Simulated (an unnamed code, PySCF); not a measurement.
# C4H8GeO2: results and run times by method

C4H8GeO2 (SMILES C=C[CH]([GeH3])C(=O)O) has 15 atoms, and is taken here as neutral and with spin multiplicity 1.

Neighbour distances include: Ge–C 2.00 Å, C–O 1.20 to 1.35 Å, C–C 1.32 to 1.49 Å, Ge–H 1.49 to 1.50 Å. Single points, computed with the unnamed code. Each one ran with 4 threads of an Arm Neoverse V1.
- r²SCAN-D4 (def2-SVP, 156 functions; no search from other starts): 2.4 s; energy −2384.00995 hartree
- HF (STO-3G, 56 functions): 0.28 s; energy −2353.68058 hartree

No cost ratio is given, since the runs differ in settings.

Another geometry was used too. Neighbour distances include: Ge–C 2.00 Å, C–O 1.20 to 1.34 Å, C–C 1.33 to 1.50 Å, Ge–H 1.54 Å. NMR calculation, computed with PySCF 2.14.0 (with in-house routines). Settings: pcSseg-1 (183 functions); density fitting; PBE0. Result: mean C shielding 65.1 ppm, mean H shielding 26.48 ppm, HOMO–LUMO gap 7.13 eV.

The r²SCAN-D4/def2-SVP run was launched with `dft run input.yaml --threads 4 --pin off --max-ram 7830MiB --events-out events.jsonl --progress --plain --runs-dir runs`.

Each time is the wall time of a single run on a shared host, where other jobs can slow it. The times of the unnamed code are those of a development build of December 2026. Unless noted, its times include a search for a lower state from other starts. Results belong to these settings; their convergence is not shown here.
